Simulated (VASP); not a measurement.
# How long does r²SCAN take for PdH?

The system is a crystal of composition PdH. A run at the r²SCAN level (2 atoms, 17×17×17 k mesh) finished in 87 s in VASP, with 1 MPI rank on an AMD EPYC 7R13 (Zen 3). Every run below took under five minutes.

Cell: 2 atoms, space group Fm-3m, edges of 2.843 Å, angles of 60°, 8.12 Å³ per atom. Single points, computed with VASP 6.6.1. Settings: a 17×17×17 k mesh; no spin polarisation. Each one ran with 1 MPI rank on an AMD EPYC 7R13 (Zen 3).
- PBE (plane waves to 500 eV with PAW (H, Pd)): 22 s; no gap, pressure 17.7 GPa
- PBEsol (plane waves to 500 eV with PAW (H, Pd)): 22 s; no gap, pressure 8.7 GPa
- r²SCAN (plane waves to 440 eV with PAW (H, Pd); also field gradients): 87 s; no gap, pressure 14.1 GPa

No ratio to PBE is drawn for r²SCAN, since the runs differ in settings. The time of r²SCAN includes a first step with PBE, which took 13 s.

Each step of the r²SCAN run was launched with `mpirun -np 1 vasp_std > vasp.out`.

Each time is the wall time of a single run on a shared host, where other jobs can slow it. Results belong to these settings; their convergence is not shown here.
